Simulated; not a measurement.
# Timings for C3H2O3Ru: PBE, CCSD(T) and more

C3H2O3Ru has 9 atoms, and is taken here as neutral and with spin multiplicity 1. A run at the CCSD(T)/def2-QZVPP level (490 basis functions) finished in 80 s, on one NVIDIA H100 GPU and 2 threads of an AMD EPYC 7R13 (Zen 3).

Neighbour distances: Ru–C 1.81 to 1.98 Å, C–O 1.14 to 1.15 Å, Ru–H 1.63 Å. Single points, computed with an electronic-structure code. Settings: core potential. Each run used one NVIDIA H100 GPU and 2 threads of an AMD EPYC 7R13 (Zen 3).

| Method | Basis | Energy (hartree) | Correlation energy (hartree) | Wall time | Notes |
| --- | --- | --- | --- | --- | --- |
| PBE | def2-TZVP (238 functions) | −435.98749 | – | 4.2 s | unrestricted |
| r²SCAN | def2-TZVP (238 functions) | −436.19160 | – | 4.5 s | unrestricted |
| HF | def2-SVP (125 functions) | −433.17868 | – | 3.4 s | unrestricted |
| B3LYP | def2-TZVP (238 functions) | −436.33476 | – | 4.3 s | unrestricted |
| PBE0 | def2-TZVP (238 functions) | −435.90986 | – | 6.0 s | unrestricted |
| ωB97M-V | def2-TZVP (238 functions) | −436.11974 | – | 10 s | unrestricted |
| B2PLYP | def2-TZVP (238 functions) | −435.88196 | – | 6.0 s | 10 frozen orbitals; unrestricted |
| CCSD(T) | def2-TZVPP (270 functions) | −435.18760 | −1.56382 | 9.5 s | 10 frozen orbitals |
| CCSD(T) | def2-QZVPP (490 functions) | −435.30028 | −1.65801 | 80 s | 10 frozen orbitals |

No ratio to PBE/def2-TZVP is drawn for the higher levels, because of different settings or searches for a lower state.

The CCSD(T)/def2-QZVPP run was launched with `dft run in.yaml --threads 2 --pin off --events-out ev --progress --plain --max-ram 34560MiB --backend cuda --devices 0, --max-vram 37GiB`.

Times are wall-clock times, each measured once on a host shared with other jobs, which makes it rough. Other jobs may have used the GPU too. The times of the program are those of a development build of December 2026. Unless noted, its times include a search for a lower state from other starts. Results belong to these settings; their convergence is not shown here.
